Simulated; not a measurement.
# How long does RPA@PBE take for Ga8As9H24?

Ga8As9H24 has 41 atoms, and is taken here with a charge of +1 and with spin multiplicity 1. A run at the RPA@PBE/def2-TZVP level (960 basis functions) finished in 14 s, on one NVIDIA H100 GPU and 11 threads of an AMD EPYC 7R13 (Zen 3), building on an earlier run.

Neighbour distances: Ga–As 2.43 to 2.57 Å, As–H 1.52 to 1.53 Å, Ga–H 1.57 to 1.59 Å. Single points, computed with an electronic-structure code. Settings: no search from other starts. Hardware for each run: one NVIDIA H100 GPU and 11 threads of an AMD EPYC 7R13 (Zen 3).

| Method | Basis | Energy (hartree) | Correlation energy (hartree) | HOMO–LUMO gap (eV) | Wall time | Notes |
| --- | --- | --- | --- | --- | --- | --- |
| PBE-D4 | def2-TZVP (960 functions) | −35531.03805 | – | 3.58 | 6.0 s | density fitting; started from an earlier run; also forces |
| r²SCAN-D4 | def2-TZVP (960 functions) | −35536.22890 | – | 3.99 | 6.5 s | density fitting; started from an earlier run; also forces |
| HF | 6-31G (507 functions) | −35502.02747 | – | 10.48 | 3.0 s | density fitting |
| B3LYP-D4 | 6-31G (507 functions) | −35531.22281 | – | 4.94 | 3.7 s | density fitting |
| PBE0-D4 | def2-TZVP (960 functions) | −35531.97177 | – | 5.27 | 8.0 s | density fitting; started from an earlier run |
| MP2 | def2-TZVP (960 functions) | −35512.24631 | −4.32226 | – | 14 s | 153 frozen orbitals; started from an earlier run |
| RPA@PBE | def2-TZVP (960 functions) | −35514.11947 | −6.65818 | – | 14 s | 153 frozen orbitals; started from an earlier run |

No ratio to PBE-D4/def2-TZVP is drawn for the higher levels, because of different settings or a start from an earlier run.

The RPA@PBE/def2-TZVP run was launched with `dft run in.yaml --threads 11 --pin off --events-out ev --progress --plain --max-ram 166912MiB --backend cuda --devices 0, --max-vram 75GiB`.

Each time is the wall time of a single run on a shared host, where other jobs can slow it. The program was a development build of December 2026, and later builds may differ in speed. Results belong to these settings; their convergence is not shown here.
